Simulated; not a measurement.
# C2H2FNa: results and run times by method

C2H2FNa has 6 atoms, and is taken here as neutral and with spin multiplicity 1. A run at the r²SCAN-D4/def2-SVP level (67 basis functions) finished in 1.1 s, on 2 threads of an Arm Neoverse V1.

Neighbour distances: Na–F 1.75 Å, Na–C 2.72 Å, C–C 1.20 Å, C–H 1.05 to 1.06 Å. Single points, run with an electronic-structure code. Hardware for each run: 2 threads of an Arm Neoverse V1.
- r²SCAN-D4 (def2-SVP, 67 functions; no search from other starts): 1.1 s; energy −339.17816 hartree
- HF (STO-3G, 26 functions): 0.08 s; energy −333.69326 hartree

No ratio is drawn from the two times, since the runs differ in settings.

The r²SCAN-D4/def2-SVP run was launched with `dft run input.yaml --threads 2 --pin off --max-ram 4350MiB --events-out events.jsonl --progress --plain --runs-dir runs`.

Times are wall-clock times, each measured once on a shared host, where other jobs can slow it. The times of the program are those of a development build of December 2026. Unless noted, its times include a search for a lower state from other starts. Results belong to these settings; their convergence is not shown here.
